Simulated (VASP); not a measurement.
# Timings for Ca3Be2: PBE and r²SCAN

The system is a crystal of composition Ca3Be2. A run at the r²SCAN level (5 atoms, 8×8×8 k mesh) needed 8.3 min in VASP, with 1 MPI rank on an Intel Xeon (Emerald Rapids). Every run below took under ten minutes.

Cell: 5 atoms, space group Pm-3m, edges of 5.446 Å, angles of 90°, 32.30 Å³ per atom. Single points, run with VASP 6.6.1. Settings: an 8×8×8 k mesh; no spin polarisation. Each one ran with 1 MPI rank on an Intel Xeon (Emerald Rapids).

| Method | Basis | Gap (eV) | Pressure (GPa) | Wall time |
| --- | --- | --- | --- | --- |
| PBE | PAW (Be, Ca_sv), 600 eV | none | 0.0 | 2.6 min |
| r²SCAN | PAW (Be, Ca_sv), 660 eV | none | 0.4 | 8.3 min |

No ratio is drawn from the two times, since the runs differ in settings. The time of r²SCAN includes a first step with PBE, which took 2.5 min.

Each step of the r²SCAN run was launched with `mpirun -np 1 vasp_std > vasp.out`.

Each time is the wall time of a single run on a shared host, where other jobs can slow it. The results hold for the settings shown, and need not be converged.
